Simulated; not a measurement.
What PBE and r²SCAN cost for Cr3Fe

The system is a crystal of composition Cr3Fe. A run at the r²SCAN level (4 atoms, 12×12×12 k mesh) finished in 89 s, on 1 thread of an Intel Xeon at 2.6 GHz (Ice Lake). Every run below took under five minutes.

Cell: 4 atoms, space group Fm-3m, edges of 4.034 Å, angles of 60°, 11.61 Å³ per atom. Single points with forces, stress and populations, run with an electronic-structure code. Settings: a 12×12×12 k mesh; spin-polarised.

Method  Basis        Gap (eV)  Pressure (GPa)  Net moment (μB)  Wall time  Hardware
PBE     PAW, 420 eV  none      −2.2            1.92             3.4 min    1 thread, Arm Neoverse V2
r²SCAN  PAW, 500 eV  none      −5.6            2.35             89 s       1 thread, Intel Xeon at 2.6 GHz (Ice Lake)

No ratio is drawn from the two times, since the runs differ in hardware and settings.

The r²SCAN run was launched with:
    dft run input.yaml --threads 1 --pin off --max-ram 2560MiB --backend cpu --events-out ev --progress --plain --runs-dir out

Each time is the wall time of a single run on a host shared with other jobs, which makes it rough. The times of the program are those of a development build of December 2026. Some runs may not have reached the lowest state. The results hold for the settings shown, and need not be converged.
